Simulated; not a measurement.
What PBE and CCSD(T) cost for GaH7O2

GaH7O2 has 10 atoms, and is taken here as neutral and with spin multiplicity 1. A run at the CCSD(T)/def2-TZVPP level (208 basis functions) took 56 s, on 4 threads of an Arm Neoverse V2. Every run below took under a minute.

Neighbour distances: Ga–O 2.11 Å, Ga–H 1.57 to 1.61 Å, O–H 0.96 to 0.99 Å. No bond of normal length joins GaH5O and H2O, which come within 1.68 Å. The geometry need not be a minimum. Single points, computed with an electronic-structure code. Each run used 4 threads of an Arm Neoverse V2.

Method     Basis                       Energy (hartree)  Correlation energy (hartree)  HOMO–LUMO gap (eV)  Wall time  Notes
BLYP-D4    def2-TZVPP (208 functions)  −2079.62741       –                             –                   1.4 s
PBE-D4     def2-TZVPP (208 functions)  −2079.12605       –                             –                   1.2 s
B97M-V     def2-TZVPP (208 functions)  −2079.17590       –                             –                   6.0 s
r²SCAN-D4  def2-TZVPP (208 functions)  −2079.50072       –                             –                   2.6 s
HF         STO-3G (35 functions)       −2052.58258       –                             –                   0.15 s
B3LYP-D4   def2-TZVPP (208 functions)  −2079.65827       –                             –                   1.7 s
PBE0-D4    def2-TZVPP (208 functions)  −2079.17034       –                             7.56                1.9 s
ωB97M-V    def2-TZVPP (208 functions)  −2079.41329       –                             –                   4.9 s
B2PLYP     def2-TZVPP (208 functions)  −2079.11762       –                             –                   3.0 s      11 frozen orbitals
MP2        def2-QZVPP (413 functions)  −2078.23708       −1.07162                      –                   12 s       11 frozen orbitals
RPA@PBE    def2-TZVPP (208 functions)  −2078.30375       −1.24251                      –                   3.2 s      11 frozen orbitals
CCSD(T)    def2-TZVPP (208 functions)  −2077.94619       −0.82883                      –                   56 s       11 frozen orbitals

On like hardware and at like settings, B2PLYP/def2-TZVPP took about 2.4 times as long as PBE-D4/def2-TZVPP, RPA@PBE/def2-TZVPP about 2.5 times and CCSD(T)/def2-TZVPP about 44 times. No ratio to PBE-D4/def2-TZVPP is drawn for MP2/def2-QZVPP, since the runs differ in settings.

The CCSD(T)/def2-TZVPP run was launched with:
    dft run in.yaml --threads 4 --pin off --events-out ev --progress --plain --max-ram 9574MiB

Each time is the wall time of a single run on a host shared with other jobs, which makes it rough. The times of the program are those of a development build of December 2026. Unless noted, its times include a search for a lower state from other starts. Results belong to these settings; their convergence is not shown here.
